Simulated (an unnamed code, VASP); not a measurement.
# Timings for NaPb3: PBE and HSE06

The system is a crystal of composition NaPb3. A run at the HSE06 level (4 atoms, 2×2×2 k mesh) finished in 4.1 min in VASP, with 1 MPI rank on an AMD EPYC 7R13 (Zen 3).

Cell: 4 atoms, space group Pm-3m, edges of 4.857 Å, angles of 90°, 28.65 Å³ per atom. Single point with fields on a grid, run with VASP 6.6.1. Settings: plane waves to 400 eV with PAW (Na_pv, Pb_d); a 2×2×2 k mesh; no spin polarisation. HSE06 took 4.1 min with 1 MPI rank on an AMD EPYC 7R13 (Zen 3). Result: no gap, pressure 4.2 GPa.

The time of HSE06 includes a first step with PBE, which took 8.3 s.

Starting cell: 4 atoms, space group Pm-3m, edges of 4.897 Å, angles of 90°, 29.37 Å³ per atom. Relaxation of cell and atoms, run with the unnamed code. Settings: plane waves to 420 eV with PAW; a 10×10×10 k mesh; no spin polarisation; PBE. Result: relaxed volume 30.23 Å³/atom, no gap.

Each step of the HSE06 run was launched with `mpirun -np 1 vasp_std > vasp.out`.

Each time is the wall time of a single run on a shared host, where other jobs can slow it. The unnamed code was a development build of December 2026. The 2×2×2 mesh is coarse, and a denser one would cost more. Results belong to these settings; their convergence is not shown here.
